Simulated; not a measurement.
# The cost of calculations on MgSnN2

The system is a crystal of composition MgSnN2. A run at the HSE06 level (4 atoms, 6×6×4 k mesh) finished in 84 s, on 2 threads of an Arm Neoverse V1. Every run below took under five minutes.

Cell: 4 atoms, space group P3m1, edges of 3.422, 3.422 and 5.535 Å, angles of 90°, 90° and 120°, 14.03 Å³ per atom. Single points with forces, stress and bands on a path, run with an electronic-structure code. Settings: no spin polarisation. Hardware for each run: 2 threads of an Arm Neoverse V1.
- PBE (plane waves to 420 eV with PAW; 12×12×6 mesh; also fields on a grid): 8.1 s; no gap, pressure 3.9 GPa, largest force 0.236 eV/Å
- r²SCAN (plane waves to 500 eV with PAW; 12×12×6 mesh): 18 s; gap 0.03 eV, pressure 0.0 GPa, largest force 0.004 eV/Å
- HSE06 (plane waves to 420 eV with PAW; 6×6×4 mesh): 84 s; gap 0.74 eV, pressure −1.3 GPa, largest force 0.194 eV/Å

No ratio to PBE is drawn for r²SCAN or HSE06, since the runs differ in settings.

The HSE06 run was launched with `dft run input.yaml --threads 2 --pin off --max-ram 2211MiB --backend cpu --events-out ev --progress --plain --runs-dir out`.

Each time is the wall time of a single run on a host shared with other jobs, which makes it rough. The program was a development build of December 2026, and later builds may differ in speed. Gaps are read on the k mesh, which can miss the band edges. The results hold for the settings shown, and need not be converged.
